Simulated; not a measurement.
# The cost of calculations on SiH3SF3

SiH3SF3 has 8 atoms, and is taken here as neutral and with spin multiplicity 1. A geometry optimisation at the r²SCAN-D4/def2-SVP level (93 basis functions) finished in 31 s, on 2 threads of an Intel Xeon Platinum 8259CL (Cascade Lake). Every run below took under a minute.

Neighbour distances at the start: Si–S 2.14 Å, Si–F 1.60 Å, S–H 1.35 Å, H–H 0.72 Å. No bond of normal length joins SiHSF3 and H2, which come within 2.47 Å. Geometry optimisation, run with an electronic-structure code. Settings: def2-SVP (93 functions). r²SCAN-D4 took 31 s on 2 threads of an Intel Xeon Platinum 8259CL (Cascade Lake). Result: energy −988.57406 hartree, dipole 1.55 D.

Neighbour distances at the start: Si–S 2.14 Å, Si–F 1.61 to 1.62 Å, S–H 1.37 Å, H–H 0.72 Å. No bond of normal length joins SiHSF3 and H2, which come within 2.47 Å. Geometry optimisation, run with an electronic-structure code. Settings: def2-SVP (93 functions). PBE took 44 s on 2 threads of an Arm Neoverse V1. Result: energy −988.13494 hartree, dipole 1.77 D.

The r²SCAN-D4 run was launched with `dft run input.yaml --threads 2 --pin off --max-ram 3072MiB --backend cpu --events-out ev --progress --plain --runs-dir out`.

Times are wall-clock times, each measured once on a shared host, where other jobs can slow it. The program was a development build of December 2026, and later builds may differ in speed. Unless noted, its times include a search for a lower state from other starts. The results hold for the settings shown, and need not be converged.
